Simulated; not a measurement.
# The cost of calculations on AlSiNHF

AlSiNHF (SMILES N#[Si][AlH][F]) has 5 atoms, and is taken here as neutral and with spin multiplicity 1. A run at the r²SCAN-D4/def2-SVP level (69 basis functions) finished in 1.9 s, on 1 thread of an Intel Xeon Platinum 8175M (Skylake). Every run below took under ten seconds.

Neighbour distances: Al–Si 2.41 Å, Al–F 1.65 Å, Si–N 1.57 Å, Al–H 1.55 Å. Single points, computed with an electronic-structure code. Hardware for each run: 1 thread of an Intel Xeon Platinum 8175M (Skylake).
- r²SCAN-D4 (def2-SVP, 69 functions; no search from other starts): 1.9 s; energy −686.66286 hartree, HOMO–LUMO gap 2.98 eV
- HF (STO-3G, 29 functions): 0.29 s; energy −676.86178 hartree

No ratio is drawn from the two times, since the runs differ in settings.

The r²SCAN-D4/def2-SVP run was launched with `dft run input.yaml --threads 1 --pin off --max-ram 2610MiB --events-out events.jsonl --progress --plain --runs-dir runs`.

Each time is the wall time of a single run on a host shared with other jobs, which makes it rough. The times of the program are those of a development build of December 2026. Unless noted, its times include a search for a lower state from other starts. Results belong to these settings; their convergence is not shown here.
